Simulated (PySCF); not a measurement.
# C3H9BO3Si at 2 levels of theory: results, times and hardware

C3H9BO3Si (SMILES OB(O)C1CO[SiH2]C1) has 17 atoms, and is taken here as neutral and with spin multiplicity 1. An NMR calculation at the PBE0/pcSseg-1 level (188 basis functions) finished in 23 s in PySCF, on 1 thread of an Arm Neoverse V2. Every run below took under a minute.

Neighbour distances include: Si–O 1.68 Å, Si–C 1.89 Å, C–O 1.42 Å, B–O 1.37 Å. NMR calculations, computed with PySCF 2.14.0 (with in-house routines). Settings: pcSseg-1 (188 functions); density fitting. Each run used 1 thread of an Arm Neoverse V2.
- CAM-B3LYP: 28 s; mean C shielding 144.3 ppm, mean H shielding 28.44 ppm, HOMO–LUMO gap 10.07 eV
- PBE0 (continuum solvent, water): 23 s; mean C shielding 146.1 ppm, mean H shielding 27.98 ppm, HOMO–LUMO gap 8.42 eV

No ratio is drawn from the two times, since the runs differ in settings.

Each time is the wall time of a single run on a host shared with other jobs, which makes it rough. Results belong to these settings; their convergence is not shown here.
